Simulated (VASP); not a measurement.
# The cost of calculations on ZrOs

The system is a crystal of composition ZrOs. A relaxation of cell and atoms at the r²SCAN level (2 atoms, 14×14×14 k mesh) needed 8.7 min in VASP, with 1 MPI rank on an Intel Xeon Platinum 8259CL (Cascade Lake). Every run below took under ten minutes.

Starting cell: 2 atoms, space group Pm-3m, edges of 3.263 Å, angles of 90°, 17.37 Å³ per atom. Relaxations of cell and atoms, run with VASP 6.6.1. Settings: plane waves to 600 eV with PAW (Os, Zr_sv); a 14×14×14 k mesh; no spin polarisation.
- PBE: 2.0 min with 1 MPI rank on an Intel Xeon Platinum 8488C (Sapphire Rapids); relaxed volume 17.67 Å³/atom, no gap
- PBEsol: 2.2 min with 1 MPI rank on an Intel Xeon Platinum 8259CL (Cascade Lake); relaxed volume 17.14 Å³/atom, no gap
- r²SCAN: 8.7 min with 1 MPI rank on an Intel Xeon Platinum 8259CL (Cascade Lake); relaxed volume 17.54 Å³/atom, no gap

No ratio to PBE is drawn for r²SCAN, since the runs differ in hardware and settings. The cell relaxes to 17.54 Å³ per atom with r²SCAN, against 17.67 with PBE. The time of r²SCAN includes a first step with PBE, which took 44 s.

Each step of the r²SCAN run was launched with `mpirun -np 1 vasp_std > vasp.out`.

Times are wall-clock times, each measured once on a host shared with other jobs, which makes it rough. The results hold for the settings shown, and need not be converged.
